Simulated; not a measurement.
# The cost of calculations on C6H4OSe

C6H4OSe (SMILES C#Cc1cc[se]c1O) has 12 atoms, and is taken here as neutral and with spin multiplicity 1. A run at the CCSD(T)/def2-SVP level (150 basis functions) finished in 85 s, on 2 threads of an Intel Xeon at 2.7 GHz.

Neighbour distances include: C–Se 1.88 to 1.89 Å, C–O 1.34 Å, C–C 1.22 to 1.45 Å, O–H 0.97 Å. Single points, computed with an electronic-structure code. Hardware for each run: 2 threads of an Intel Xeon at 2.7 GHz.
- MP2 (def2-TZVPP, 321 functions; 16 frozen orbitals): 26 s; energy −2705.69614 hartree, correlation energy −1.43735 hartree
- CCSD(T) (def2-SVP, 150 functions; 16 frozen orbitals): 85 s; energy −2704.87696 hartree, correlation energy −1.26466 hartree

No cost ratio is given, since the runs differ in settings.

Another geometry was used too. Neighbour distances include: C–Se 1.86 to 1.87 Å, C–O 1.35 Å, C–C 1.20 to 1.43 Å, O–H 0.97 Å. Single point, computed with an electronic-structure code. Settings: def2-SVP (150 functions); no search from other starts. r²SCAN-D4 took 3.0 s on 2 threads of an Intel Xeon at 2.7 GHz. Result: energy −2707.03496 hartree.

The CCSD(T)/def2-SVP run was launched with `dft run input.yaml --threads 2 --pin off --max-ram 5220MiB --events-out events.jsonl --progress --plain --runs-dir runs`.

Times are wall-clock times, each measured once on a shared host, where other jobs can slow it. The times of the program are those of a development build of December 2026. Unless noted, its times include a search for a lower state from other starts. The results hold for the settings shown, and need not be converged.
